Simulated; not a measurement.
C2H2SSi: results and run times by method

C2H2SSi (SMILES [S-][Si]1C=C1) has 6 atoms, and is taken here with a charge of −1 and with spin multiplicity 2. A run at the r²SCAN-D4/def2-SVPD level (107 basis functions) took 5.4 s, on 2 threads of an Intel Xeon at 2.5 GHz (Skylake/Cascade Lake). Every run below took under ten seconds.

Neighbour distances: Si–S 2.06 Å, Si–C 1.89 Å, C–C 1.33 Å, C–H 1.09 Å. Single points, computed with an electronic-structure code. Settings: unrestricted. Each one ran with 2 threads of an Intel Xeon at 2.5 GHz (Skylake/Cascade Lake).

Method     Basis                      Energy (hartree)  Wall time  Notes
r²SCAN-D4  def2-SVPD (107 functions)  −764.72704        5.4 s      no search from other starts
HF         STO-3G (30 functions)      −754.45652        2.4 s

No ratio is drawn from the two times, since the runs differ in settings. The highest filled level lies above zero in at least one run, where the extra charge is then held only by the finite basis. ⟨S²⟩ of the unrestricted determinant reaches 0.98, against 0.75 for a pure spin state.

The r²SCAN-D4/def2-SVPD run was launched with:
    dft run input.yaml --threads 2 --pin off --max-ram 4350MiB --events-out events.jsonl --progress --plain --runs-dir runs

Each time is the wall time of a single run on a shared host, where other jobs can slow it. The times of the program are those of a development build of December 2026. Unless noted, its times include a search for a lower state from other starts. The results hold for the settings shown, and need not be converged.
